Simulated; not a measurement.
# Timings for BSiH7O4: MP2 and CCSD(T)

BSiH7O4 (SMILES O[BH2-][OH+][SiH](O)O) has 13 atoms, and is taken here as neutral and with spin multiplicity 1. A run at the CCSD(T)/def2-SVP level (123 basis functions) took 29 s, on 2 threads of an Arm Neoverse V2. Every run below took under a minute.

Neighbour distances include: Si–O 1.62 to 1.73 Å, B–O 1.42 to 1.75 Å, Si–H 1.47 Å, O–H 0.96 to 0.99 Å. Single points, computed with an electronic-structure code. Each run used 2 threads of an Arm Neoverse V2.
- MP2 (def2-TZVPP, 295 functions; 10 frozen orbitals): 11 s; energy −618.71368 hartree, correlation energy −1.21406 hartree
- CCSD(T) (def2-SVP, 123 functions; 10 frozen orbitals): 29 s; energy −617.98837 hartree, correlation energy −1.01481 hartree

No ratio is drawn from the two times, since the runs differ in settings.

The CCSD(T)/def2-SVP run was launched with `dft run input.yaml --threads 2 --pin off --max-ram 5220MiB --events-out events.jsonl --progress --plain --runs-dir runs`.

Times are wall-clock times, each measured once on a shared host, where other jobs can slow it. The program was a development build of December 2026, and later builds may differ in speed. Unless noted, its times include a search for a lower state from other starts. Results belong to these settings; their convergence is not shown here.
